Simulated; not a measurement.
# C4H6BFGe: results and run times by method

C4H6BFGe (SMILES FC1=CC=C[B]1[GeH3]) has 13 atoms, and is taken here as neutral and with spin multiplicity 1. A run at the r²SCAN-D4/def2-SVP level (146 basis functions) finished in 5.4 s, on 2 threads of an Arm Neoverse V1. Every run below took under ten seconds.

Neighbour distances include: B–Ge 1.99 Å, C–F 1.35 Å, C–C 1.34 to 1.48 Å, B–C 1.56 to 1.58 Å. Single points, computed with an electronic-structure code. Hardware for each run: 2 threads of an Arm Neoverse V1.

| Method | Basis | Energy (hartree) | HOMO–LUMO gap (eV) | Wall time | Notes |
| --- | --- | --- | --- | --- | --- |
| r²SCAN-D4 | def2-SVP (146 functions) | −2357.01635 | 1.52 | 5.4 s | no search from other starts |
| HF | STO-3G (54 functions) | −2327.22344 | – | 0.48 s |  |

No cost ratio is given, since the runs differ in settings.

The r²SCAN-D4/def2-SVP run was launched with `dft run input.yaml --threads 2 --pin off --max-ram 5220MiB --events-out events.jsonl --progress --plain --runs-dir runs`.

Times are wall-clock times, each measured once on a host shared with other jobs, which makes it rough. The times of the program are those of a development build of December 2026. Unless noted, its times include a search for a lower state from other starts. Results belong to these settings; their convergence is not shown here.
